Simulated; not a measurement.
# InGa3N4: results and run times by method

The system is a periodic cell of composition InGa3N4. A run at the HSE06 level (96 atoms, 1×1×1 k mesh) took 46 s, on one NVIDIA GB300 GPU and 8 threads of an Arm Neoverse V2. Every run below took under a minute.

Cell: 96 atoms, space group P1, edges of 9.812, 11.333 and 10.629 Å, angles of 90°, 12.31 Å³ per atom. Single point with forces, populations and analysis of states, run with an electronic-structure code. Settings: plane waves to 420 eV with PAW; a 1×1×1 k mesh; no spin polarisation. HSE06 took 46 s on one NVIDIA GB300 GPU and 8 threads of an Arm Neoverse V2. Result: gap 2.35 eV, largest force 0.140 eV/Å.

Starting cell: 96 atoms, space group P1, edges of 9.814, 11.332 and 10.635 Å, angles of 90°, 12.32 Å³ per atom. Relaxation of the atoms and part of the cell, run with an electronic-structure code. Further output: populations. Settings: plane waves to 420 eV with PAW; a 1×1×1 shifted k mesh; no spin polarisation; symmetry off. PBEsol took 14 s on one NVIDIA GB300 GPU and 8 threads of an Arm Neoverse V2. Result: relaxed volume 12.31 Å³/atom, gap 2.27 eV.

The HSE06 run was launched with `dft run in.yaml --threads 8 --pin off --max-ram 76000MiB --runs-dir r --events-out ev --progress --plain --backend cuda --devices 0,`.

Each time is the wall time of a single run on a shared host, where other jobs can slow it. Other jobs may have used the GPU too. The times of the program are those of a development build of December 2026. Gaps are read on the k mesh, which can miss the band edges. Results belong to these settings; their convergence is not shown here.
